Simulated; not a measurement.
# How long does r²SCAN take for C2H8BGaS?

C2H8BGaS has 13 atoms, and is taken here as neutral and with spin multiplicity 1. A run at the r²SCAN-D4/def2-SVP level (132 basis functions) finished in 2.5 s, on 2 threads of an Intel Xeon 6975P-C (Granite Rapids).

Neighbour distances include: Ga–S 2.75 Å, Ga–C 2.17 Å, Ga–B 2.36 Å, C–S 1.86 Å. Single points, computed with an electronic-structure code. Hardware for each run: 2 threads of an Intel Xeon 6975P-C (Granite Rapids).
- r²SCAN-D4 (def2-SVP, 132 functions; no search from other starts): 2.5 s; energy −2428.32671 hartree, HOMO–LUMO gap 3.49 eV
- HF (STO-3G, 50 functions): 1.0 s; energy −2397.79794 hartree

No cost ratio is given, since the runs differ in settings.

The r²SCAN-D4/def2-SVP run was launched with `dft run input.yaml --threads 2 --pin off --max-ram 5220MiB --events-out events.jsonl --progress --plain --runs-dir runs`.

Each time is the wall time of a single run on a host shared with other jobs, which makes it rough. The times of the program are those of a development build of December 2026. Unless noted, its times include a search for a lower state from other starts. The results hold for the settings shown, and need not be converged.
